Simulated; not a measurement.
# C7H5Cl3O2RuSn: results and run times by method

C7H5Cl3O2RuSn has 19 atoms, and is taken here as neutral and with spin multiplicity 1. A run at the MP2/def2-SVP level (262 basis functions) needed 18 s, on 4 threads of an Arm Neoverse V1, building on an earlier run. Every run below took under a minute.

Neighbour distances include: Ru–Sn 2.60 Å, Sn–Cl 2.37 to 2.39 Å, Ru–C 1.87 to 2.28 Å, C–O 1.16 Å. Single points, computed with an electronic-structure code. Settings: core potential. Each one ran with 4 threads of an Arm Neoverse V1.
- PBE-D4 (def2-SVP, 262 functions; no search from other starts; started from an earlier run): 9.0 s; energy −2108.56219 hartree, HOMO–LUMO gap 3.16 eV
- r²SCAN-D4 (def2-TZVP, 510 functions; no search from other starts; started from an earlier run): 37 s; energy −2110.35872 hartree, HOMO–LUMO gap 3.47 eV
- HSE06-D3(BJ)-ATM (def2-mTZVPP, 356 functions; also forces): 38 s; energy −2109.51405 hartree, dipole 8.35 D
- PBE0-D4 (def2-SVP, 262 functions; no search from other starts; started from an earlier run): 15 s; energy −2108.63272 hartree, HOMO–LUMO gap 5.04 eV
- MP2 (def2-SVP, 262 functions; 28 frozen orbitals; no search from other starts; started from an earlier run): 18 s; energy −2105.42176 hartree, correlation energy −2.30826 hartree

No ratio to PBE-D4/def2-SVP is drawn for the higher levels, because of different settings or a start from an earlier run.

The MP2/def2-SVP run was launched with `dft run in.yaml --threads 4 --pin off --events-out ev --progress --plain --max-ram 6963MiB`.

Each time is the wall time of a single run on a host shared with other jobs, which makes it rough. The program was a development build of December 2026, and later builds may differ in speed. Unless noted, its times include a search for a lower state from other starts. The results hold for the settings shown, and need not be converged.
